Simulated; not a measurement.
Timings for C6H19NZr2: PBE, MP2 and more

C6H19NZr2 has 28 atoms, and is taken here as neutral and with spin multiplicity 1. A run at the MP2/def2-SVP level (255 basis functions) needed 9.0 s, on 4 threads of an Arm Neoverse V2, building on an earlier run. Every run below took under a minute.

Neighbour distances include: Zr–Zr 3.60 Å, Zr–N 2.04 Å, Zr–C 2.23 Å, N–H 1.04 Å. Single points, computed with an electronic-structure code. Settings: no search from other starts. Each one ran with 4 threads of an Arm Neoverse V2.

Method     Basis                      Energy (hartree)  Correlation energy (hartree)  HOMO–LUMO gap (eV)  Dipole (D)  Wall time  Notes
PBE-D4     def2-TZVP (411 functions)  −388.74437        –                             3.82                0.99        11 s       core potential; started from an earlier run; also forces
revPBE-D4  def2-TZVP (411 functions)  −389.16822        –                             3.87                –           10 s       core potential; started from an earlier run
r²SCAN-D4  def2-TZVP (411 functions)  −388.98752        –                             4.33                –           19 s       core potential; started from an earlier run
HF         STO-3G (108 functions)     −7295.87003       –                             13.61               –           1.8 s
PBE0-D4    def2-TZVP (411 functions)  −388.73479        –                             6.02                –           19 s       core potential; started from an earlier run
ωB97M-V    def2-TZVP (411 functions)  −388.74962        –                             10.13               –           49 s       core potential; started from an earlier run
MP2        def2-SVP (255 functions)   −387.16583        −1.57315                      –                   –           9.0 s      7 frozen orbitals; core potential; started from an earlier run

No ratio to PBE-D4/def2-TZVP is drawn for the higher levels, since the runs differ in settings.

The MP2/def2-SVP run was launched with:
    dft run in.yaml --threads 4 --pin off --events-out ev --progress --plain --max-ram 6963MiB

Times are wall-clock times, each measured once on a host shared with other jobs, which makes it rough. The times of the program are those of a development build of December 2026. Results belong to these settings; their convergence is not shown here.
